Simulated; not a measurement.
# C3H7NOSe at 3 levels of theory: results, times and hardware

C3H7NOSe (SMILES CNC(=O)C[SeH]) has 13 atoms, and is taken here as neutral and with spin multiplicity 1. A run at the CCSD(T)/def2-SVP level (137 basis functions) needed 26 s, on 4 threads of an Arm Neoverse V1.

Neighbour distances include: C–Se 1.98 Å, C–O 1.22 Å, C–N 1.36 to 1.45 Å, C–C 1.53 Å. Single points, run with an electronic-structure code. Each run used 4 threads of an Arm Neoverse V1.

| Method | Basis | Energy (hartree) | Correlation energy (hartree) | Wall time | Notes |
| --- | --- | --- | --- | --- | --- |
| MP2 | def2-TZVPP (301 functions) | −2648.16135 | −1.21898 | 6.9 s | 14 frozen orbitals |
| CCSD(T) | def2-SVP (137 functions) | −2647.43718 | −1.07609 | 26 s | 14 frozen orbitals |

No cost ratio is given, since the runs differ in settings.

Another geometry was used too. Neighbour distances include: C–Se 1.98 Å, C–O 1.21 Å, C–N 1.35 to 1.44 Å, C–C 1.52 Å. Single point, computed with an electronic-structure code. Settings: def2-SVP (137 functions); no search from other starts. r²SCAN-D4 took 1.8 s on 4 threads of an Arm Neoverse V1. Result: energy −2649.44970 hartree.

The CCSD(T)/def2-SVP run was launched with `dft run input.yaml --threads 4 --pin off --max-ram 7830MiB --events-out events.jsonl --progress --plain --runs-dir runs`.

Times are wall-clock times, each measured once on a host shared with other jobs, which makes it rough. The times of the program are those of a development build of December 2026. Unless noted, its times include a search for a lower state from other starts. The results hold for the settings shown, and need not be converged.
